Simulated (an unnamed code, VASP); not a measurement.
How long does HSE06 take for NaZn15O16?

The system is a supercell of composition NaZn15O16 with a charge of −1 per cell. A run at the HSE06 level (32 atoms, 1×1×1 shifted k mesh) needed 21 s in the unnamed code, on one NVIDIA H100 GPU and 2 threads of an AMD EPYC 7R13 (Zen 3), building on an earlier run.

Cell: 32 atoms, edges of 6.560, 6.560 and 10.588 Å, angles of 90°, 90° and 120°, 12.33 Å³ per atom. Single points with forces, computed with the unnamed code. Settings: a 1×1×1 shifted k mesh; no spin polarisation. Each one ran with one NVIDIA H100 GPU and 2 threads of an AMD EPYC 7R13 (Zen 3).

Method  Basis                         Gap (eV)  Largest force (eV/Å)  Wall time  Notes
LDA     PAW (an earlier set), 420 eV  3.00      0.277                 5.6 s
PBE     PAW (an earlier set), 550 eV  3.08      0.031                 3.7 s
r²SCAN  PAW (an earlier set), 500 eV  3.53      0.169                 4.6 s
HSE06   PAW (an earlier set), 420 eV  4.89      0.130                 21 s       started from an earlier run; also populations and analysis of states

No ratio to PBE is drawn for r²SCAN or HSE06, since the runs differ in settings. The gap is 1.89 eV wider with HSE06 than with LDA. At one k point in this cell, the results of HSE06 may be off.

The cell is the same as above. Single points with forces and stress, run with VASP 6.6.1. Settings: no spin polarisation. Hardware for each run: 1 MPI rank on an Intel Xeon.

Method  Basis                       k mesh         Largest force (eV/Å)  Notes
PBE     PAW (Na_pv, O, Zn), 520 eV  1×1×1          0.383
r²SCAN  PAW (Na_pv, O, Zn), 580 eV  1×1×1 shifted  0.103                 symmetry off
HSE06   PAW (Na_pv, O, Zn), 520 eV  1×1×1 shifted  0.081                 PRECFOCK = Fast; symmetry off

r²SCAN and HSE06 include a first step with PBE.

Each step of the HSE06 (VASP) run was launched with:
    mpirun -np 1 vasp_std > vasp.out

Times are wall-clock times, each measured once on a shared host, where other jobs can slow it. Other jobs may have used the GPU too. The times of the unnamed code are those of a development build of December 2026. Gaps lie between the cell's highest filled and lowest empty level on the k mesh. The 1×1×1 mesh is coarse, and a denser one would cost more. Results belong to these settings; their convergence is not shown here.
